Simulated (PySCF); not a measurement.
# What OPBE and PBE0 cost for C7H9N

C7H9N (SMILES C#CCCN=CC=C) has 17 atoms, and is taken here as neutral and with spin multiplicity 1. An NMR calculation at the PBE0/pcSseg-1 level (181 basis functions) took 20 s in PySCF, on 1 thread of an Arm Neoverse V2. Every run below took under a minute.

Neighbour distances: C–N 1.26 to 1.43 Å, C–C 1.20 to 1.54 Å, C–H 1.05 to 1.10 Å. NMR calculations, computed with PySCF 2.14.0 (with in-house routines). Settings: pcSseg-1 (181 functions); density fitting. Each one ran with 1 thread of an Arm Neoverse V2.

| Method | Mean C shielding (ppm) | Mean H shielding (ppm) | HOMO–LUMO gap (eV) | Wall time | Notes |
| --- | --- | --- | --- | --- | --- |
| OPBE | 93.6 | 26.86 | 3.54 | 29 s |  |
| PBE0 | 88.4 | 26.96 | 5.92 | 20 s | also field gradients |

No ratio is drawn from the two times, since the runs differ in settings.

Times are wall-clock times, each measured once on a shared host, where other jobs can slow it. The results hold for the settings shown, and need not be converged.
